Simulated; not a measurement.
# What PBEsol and HSE06 cost for CuSi47C48

The system is a supercell of composition CuSi47C48 with a charge of −4 per cell. A run at the HSE06 level (96 atoms, 1×1×1 shifted k mesh) took 31 s, on one NVIDIA GB200 GPU and 8 threads of an Arm Neoverse V2. Every run below took under a minute.

Cell: 96 atoms, edges of 9.234, 10.663 and 10.076 Å, angles of 90°, 10.33 Å³ per atom. Single point with forces, populations and analysis of states, computed with an electronic-structure code. Settings: plane waves to 420 eV with PAW; a 1×1×1 shifted k mesh; spin-polarised; symmetry off. HSE06 took 31 s on one NVIDIA GB200 GPU and 8 threads of an Arm Neoverse V2. Result: largest force 0.461 eV/Å.

At one k point in this cell, the results of HSE06 may be off.

Starting cell: 96 atoms, edges of 9.234, 10.663 and 10.076 Å, angles of 90°, 10.33 Å³ per atom. Its atoms' positions may differ from those above. Relaxation of the atoms, run with an electronic-structure code. Further output: populations. Settings: plane waves to 420 eV with PAW; a 1×1×1 shifted k mesh; spin-polarised; symmetry off. PBEsol took 5.3 s on one NVIDIA GB200 GPU and 8 threads of an Arm Neoverse V2. Result: gap 0.08 eV, net moment 0.97 μB.

The HSE06 run was launched with `dft run in.yaml --threads 8 --pin off --max-ram 118750MiB --runs-dir r --events-out ev --progress --plain --backend cuda --devices 0, --max-vram 170GiB`.

Times are wall-clock times, each measured once on a host shared with other jobs, which makes it rough. Other jobs may have used the GPU too. The times of the program are those of a development build of December 2026. With spin, its times can include a search for a lower state. Gaps lie between the cell's highest filled and lowest empty level on the k mesh. Results belong to these settings; their convergence is not shown here.
